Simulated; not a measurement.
# CaMg3O4: results and run times by method

The system is a crystal of composition CaMg3O4. A run at the HSE06 level (8 atoms, 6×4×2 k mesh) took 45 s, on 4 threads of an Arm Neoverse V1. Every run below took under a minute.

Cell: 8 atoms, space group Pmmm, edges of 3.067, 4.426 and 6.198 Å, angles of 90°, 10.52 Å³ per atom. Single points with forces, stress and bands on a path, computed with an electronic-structure code. Settings: no spin polarisation. Each one ran with 4 threads of an Arm Neoverse V1.

| Method | Basis | k mesh | Gap (eV) | Pressure (GPa) | Largest force (eV/Å) | Wall time | Notes |
| --- | --- | --- | --- | --- | --- | --- | --- |
| PBE | PAW, 420 eV | 8×6×4 | 4.08 | 4.3 | 0.060 | 5.1 s |  |
| r²SCAN | PAW, 500 eV | 8×6×4 | 4.91 | 0.0 | 0.002 | 9.3 s | also fields on a grid |
| HSE06 | PAW, 420 eV | 6×4×2 | 5.75 | −0.3 | 0.039 | 45 s |  |
| PBE0 | PAW, 420 eV | 6×4×2 | 6.49 | −0.2 | 0.037 | 45 s |  |

No ratio to PBE is drawn for r²SCAN, HSE06 or PBE0, since the runs differ in settings.

Starting cell: 8 atoms, space group Pmmm, edges of 3.100, 4.471 and 6.256 Å, angles of 90°, 10.84 Å³ per atom. Relaxation of cell and atoms, computed with an electronic-structure code. Settings: plane waves to 500 eV with PAW; an 8×6×4 k mesh; no spin polarisation. r²SCAN took 31 s on 4 threads of an Arm Neoverse V1. Result: relaxed volume 10.52 Å³/atom, gap 4.91 eV.

The HSE06 run was launched with `dft run input.yaml --threads 4 --pin off --max-ram 5529MiB --backend cpu --events-out ev --progress --plain --runs-dir out`.

Each time is the wall time of a single run on a shared host, where other jobs can slow it. The times of the program are those of a development build of December 2026. Gaps are read on the k mesh, which can miss the band edges. Results belong to these settings; their convergence is not shown here.
